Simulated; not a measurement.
# What r²SCAN and CCSD(T) cost for C4H8GaNO

C4H8GaNO (SMILES CO[CH2][GaH][CH2]C#N) has 15 atoms, and is taken here as neutral and with spin multiplicity 1. A run at the CCSD(T)/def2-SVP level (156 basis functions) needed 2.6 min, on 2 threads of an Intel Xeon at 2.5 GHz (Skylake/Cascade Lake).

Neighbour distances include: Ga–C 2.01 to 2.03 Å, C–O 1.40 to 1.41 Å, C–N 1.16 Å, C–C 1.45 Å. Single points, run with an electronic-structure code. Each one ran with 2 threads of an Intel Xeon at 2.5 GHz (Skylake/Cascade Lake).
- MP2 (def2-TZVPP, 346 functions; 15 frozen orbitals): 49 s; energy −2210.08004 hartree, correlation energy −1.32195 hartree
- CCSD(T) (def2-SVP, 156 functions; 15 frozen orbitals): 2.6 min; energy −2209.36161 hartree, correlation energy −1.18190 hartree

No cost ratio is given, since the runs differ in settings.

Another geometry was used too. Neighbour distances include: Ga–C 2.08 to 2.09 Å, C–O 1.40 to 1.42 Å, C–N 1.15 Å, C–C 1.43 Å. Single point, computed with an electronic-structure code. Settings: def2-SVP (156 functions); no search from other starts. r²SCAN-D4 took 6.6 s on 2 threads of an Intel Xeon at 2.5 GHz (Skylake/Cascade Lake). Result: energy −2211.37667 hartree, HOMO–LUMO gap 3.58 eV.

The CCSD(T)/def2-SVP run was launched with `dft run input.yaml --threads 2 --pin off --max-ram 5220MiB --events-out events.jsonl --progress --plain --runs-dir runs`.

Times are wall-clock times, each measured once on a host shared with other jobs, which makes it rough. The times of the program are those of a development build of December 2026. Unless noted, its times include a search for a lower state from other starts. Results belong to these settings; their convergence is not shown here.
